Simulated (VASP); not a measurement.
# Pb4TeSe3 at 2 levels of theory: results, times and hardware

The system is a crystal of composition Pb4TeSe3. A run at the r²SCAN level (8 atoms, 6×6×6 k mesh) needed 21 min in VASP, with 1 MPI rank on an Intel Xeon Platinum 8259CL (Cascade Lake).

Cell: 8 atoms, space group Pm-3m, edges of 6.318 Å, angles of 90°, 31.52 Å³ per atom. Single points, run with VASP 6.6.1. Settings: no spin polarisation.
- PBE (plane waves to 500 eV with PAW (Pb_d, Se, Te); 8×8×8 mesh): 6.0 min with 1 MPI rank on an AMD EPYC (Zen 5); gap 0.30 eV, pressure 0.0 GPa
- r²SCAN (plane waves to 520 eV with PAW (Pb_d, Se, Te); 6×6×6 mesh): 21 min with 1 MPI rank on an Intel Xeon Platinum 8259CL (Cascade Lake); gap 0.57 eV, pressure −0.9 GPa

No cost ratio is given, since the runs differ in hardware and settings. The time of r²SCAN includes a first step with PBE, which took 4.9 min.

Each step of the r²SCAN run was launched with `mpirun -np 1 vasp_std > vasp.out`.

Each time is the wall time of a single run on a host shared with other jobs, which makes it rough. Gaps are read on the k mesh, which can miss the band edges. Results belong to these settings; their convergence is not shown here.
